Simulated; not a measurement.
# How long does CCSD(T) take for C3H13PSi2?

C3H13PSi2 (SMILES CC[SiH](P)C[SiH3]) has 19 atoms, and is taken here as neutral and with spin multiplicity 1. A run at the CCSD(T)/def2-SVP level (161 basis functions) took 32 s, on 4 threads of an Arm Neoverse V1. Every run below took under a minute.

Neighbour distances include: Si–P 2.29 Å, Si–C 1.89 to 1.90 Å, C–C 1.53 Å, P–H 1.44 Å. Single points, run with an electronic-structure code. Hardware for each run: 4 threads of an Arm Neoverse V1.

| Method | Basis | Energy (hartree) | Correlation energy (hartree) | Wall time | Notes |
| --- | --- | --- | --- | --- | --- |
| MP2 | def2-TZVPP (401 functions) | −1040.81872 | −0.94802 | 14 s | 18 frozen orbitals |
| CCSD(T) | def2-SVP (161 functions) | −1040.30852 | −0.88956 | 32 s | 18 frozen orbitals |

No cost ratio is given, since the runs differ in settings.

Another geometry was used too. Neighbour distances include: Si–P 2.26 Å, Si–C 1.90 to 1.91 Å, C–C 1.52 Å, P–H 1.38 Å. Single point, run with an electronic-structure code. Settings: def2-SVP (161 functions); no search from other starts. r²SCAN-D4 took 2.7 s on 4 threads of an Arm Neoverse V1. Result: energy −1041.96330 hartree.

The CCSD(T)/def2-SVP run was launched with `dft run input.yaml --threads 4 --pin off --max-ram 7830MiB --events-out events.jsonl --progress --plain --runs-dir runs`.

Times are wall-clock times, each measured once on a shared host, where other jobs can slow it. The times of the program are those of a development build of December 2026. Unless noted, its times include a search for a lower state from other starts. The results hold for the settings shown, and need not be converged.
